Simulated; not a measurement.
What r²SCAN and CCSD(T) cost for CH2FS

CH2FS (SMILES C=S.[F-]) has 5 atoms, and is taken here with a charge of −1 and with spin multiplicity 1. A run at the CCSD(T)/def2-TZVPPD level (162 basis functions) took 29 s, on 2 threads of an Arm Neoverse V1. Every run below took under a minute.

Neighbour distances: C–S 1.63 Å, C–H 1.10 Å. No bond of normal length joins CH2S and F, which come within 2.09 Å. Single points, run with an electronic-structure code. Each one ran with 2 threads of an Arm Neoverse V1.

Method   Basis                        Energy (hartree)  Correlation energy (hartree)  HOMO–LUMO gap (eV)  Wall time  Notes
PBE0     def2-TZVPD (141 functions)   −537.12881        –                             4.93                2.4 s      also forces
CCSD(T)  def2-TZVPPD (162 functions)  −536.70600        −0.68610                      –                   29 s       7 frozen orbitals

No ratio is drawn from the two times, since the runs differ in settings.

Another geometry was used too. Neighbour distances: C–S 1.62 Å, C–H 1.08 Å. No bond of normal length joins CH2S and F, which come within 2.05 Å. Single point, run with an electronic-structure code. Settings: def2-SVPD (86 functions); no search from other starts. r²SCAN-D4 took 1.1 s on 2 threads of an Arm Neoverse V1. Result: energy −537.02999 hartree.

The CCSD(T)/def2-TZVPPD run was launched with:
    dft run input.yaml --threads 2 --pin off --max-ram 4350MiB --events-out events.jsonl --progress --plain --runs-dir runs

Times are wall-clock times, each measured once on a shared host, where other jobs can slow it. The times of the program are those of a development build of December 2026. Unless noted, its times include a search for a lower state from other starts. The results hold for the settings shown, and need not be converged.
